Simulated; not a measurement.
How long does CCSD(T) take for C2H2F5InO?

C2H2F5InO has 11 atoms, and is taken here with a charge of +1 and with spin multiplicity 2. A run at the CCSD(T)/def2-TZVPP level (326 basis functions) took 5.9 min, on one NVIDIA H100 GPU and 2 threads of an AMD EPYC 7R13 (Zen 3).

Neighbour distances include: In–F 1.92 to 1.93 Å, In–O 1.99 Å, C–F 1.32 to 1.38 Å, C–O 1.39 Å. Single points, computed with an electronic-structure code. Settings: unrestricted; core potential. Each run used one NVIDIA H100 GPU and 2 threads of an AMD EPYC 7R13 (Zen 3).

Method     Basis                       Energy (hartree)  Correlation energy (hartree)  Wall time  Notes
PBE-D4     def2-TZVPP (326 functions)  −841.33574        –                             13 s
r²SCAN-D4  def2-TZVPP (326 functions)  −841.75572        –                             13 s
B3LYP-D4   def2-TZVPP (326 functions)  −842.02222        –                             9.5 s
PBE0-D4    def2-TZVPP (326 functions)  −841.31316        –                             9.5 s
ωB97M-V    def2-TZVPP (326 functions)  −841.73642        –                             17 s
B2PLYP     def2-TZVPP (326 functions)  −841.35786        –                             7.0 s      12 frozen orbitals
MP2        def2-QZVPP (598 functions)  −840.56022        −2.36477                      21 s       12 frozen orbitals
CCSD(T)    def2-TZVPP (326 functions)  −840.26311        −2.10055                      5.9 min    12 frozen orbitals

No ratio to PBE-D4/def2-TZVPP is drawn for the higher levels, because of different settings or searches for a lower state.

The CCSD(T)/def2-TZVPP run was launched with:
    dft run in.yaml --threads 2 --pin off --events-out ev --progress --plain --max-ram 22528MiB --backend cuda --devices 0, --max-vram 18GiB

Times are wall-clock times, each measured once on a host shared with other jobs, which makes it rough. Other jobs may have used the GPU too. The times of the program are those of a development build of December 2026. Unless noted, its times include a search for a lower state from other starts. The results hold for the settings shown, and need not be converged.
